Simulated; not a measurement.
# How long does MP2 take for Zn3Se3?

Zn3Se3 has 6 atoms, and is taken here as neutral and with spin multiplicity 1. A run at the MP2/def2-TZVP level (288 basis functions) took 21 s, on 4 threads of an Arm Neoverse V2, building on an earlier run. Every run below took under a minute.

Neighbour distances: Se–Se 2.45 Å, Zn–Se 2.31 to 2.35 Å, Zn–Zn 2.53 to 2.66 Å. Single points, computed with an electronic-structure code. Settings: def2-TZVP (288 functions); no search from other starts; started from an earlier run. Hardware for each run: 4 threads of an Arm Neoverse V2.

| Method | Energy (hartree) | Correlation energy (hartree) | HOMO–LUMO gap (eV) | Dipole (D) | Wall time | Notes |
| --- | --- | --- | --- | --- | --- | --- |
| PBE-D4 | −12541.16376 | – | 1.32 | 3.67 | 8.0 s | also forces |
| B97M-V | −12540.62936 | – | 1.67 | – | 27 s |  |
| r²SCAN-D4 | −12542.95082 | – | 1.58 | – | 16 s |  |
| HF | −12533.09617 | – | 7.64 | – | 13 s |  |
| PBE0-D4 | −12541.43700 | – | 2.92 | – | 19 s |  |
| MP2 | −12535.14028 | −2.04412 | – | – | 21 s | 54 frozen orbitals |

No ratio to PBE-D4 is drawn for the higher levels, since the runs differ in settings.

The MP2 run was launched with `dft run in.yaml --threads 4 --pin off --events-out ev --progress --plain --max-ram 4787MiB`.

Times are wall-clock times, each measured once on a host shared with other jobs, which makes it rough. The program was a development build of December 2026, and later builds may differ in speed. Results belong to these settings; their convergence is not shown here.
